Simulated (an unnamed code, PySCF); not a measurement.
# C3H4N2O2 at 4 levels of theory: results, times and hardware

C3H4N2O2 (SMILES OCc1ncno1) has 11 atoms, and is taken here as neutral and with spin multiplicity 1. A run at the CCSD(T)/def2-SVP level (118 basis functions) finished in 23 s in the unnamed code, on 2 threads of an Intel Xeon at 2.7 GHz.

Neighbour distances include: N–O 1.41 Å, C–O 1.34 to 1.40 Å, C–N 1.31 to 1.38 Å, C–C 1.50 Å. Single points, computed with the unnamed code. Hardware for each run: 2 threads of an Intel Xeon at 2.7 GHz.
- MP2 (def2-TZVPP, 273 functions; 7 frozen orbitals): 14 s; energy −375.98412 hartree, correlation energy −1.34429 hartree
- CCSD(T) (def2-SVP, 118 functions; 7 frozen orbitals): 23 s; energy −375.34949 hartree, correlation energy −1.15608 hartree

No cost ratio is given, since the runs differ in settings.

Another geometry was used too. Neighbour distances include: N–O 1.36 Å, C–O 1.34 to 1.40 Å, C–N 1.30 to 1.36 Å, C–C 1.49 Å. NMR calculation, computed with PySCF 2.14.0 (with in-house routines). Settings: 6-311G** (150 functions); density fitting; ωB97X. Result: mean C shielding 56.7 ppm, mean H shielding 27.09 ppm, HOMO–LUMO gap 12.10 eV.

Neighbour distances include: N–O 1.36 Å, C–O 1.34 to 1.40 Å, C–N 1.30 to 1.36 Å, C–C 1.49 Å. Single point, run with the unnamed code. Settings: def2-SVP (118 functions); no search from other starts. r²SCAN-D4 took 2.0 s on 2 threads of an Intel Xeon at 2.7 GHz. Result: energy −376.13670 hartree.

The CCSD(T)/def2-SVP run was launched with `dft run input.yaml --threads 2 --pin off --max-ram 4350MiB --events-out events.jsonl --progress --plain --runs-dir runs`.

Times are wall-clock times, each measured once on a shared host, where other jobs can slow it. The unnamed code was a development build of December 2026, and later builds may differ in speed. Unless noted, its times include a search for a lower state from other starts. Results belong to these settings; their convergence is not shown here.
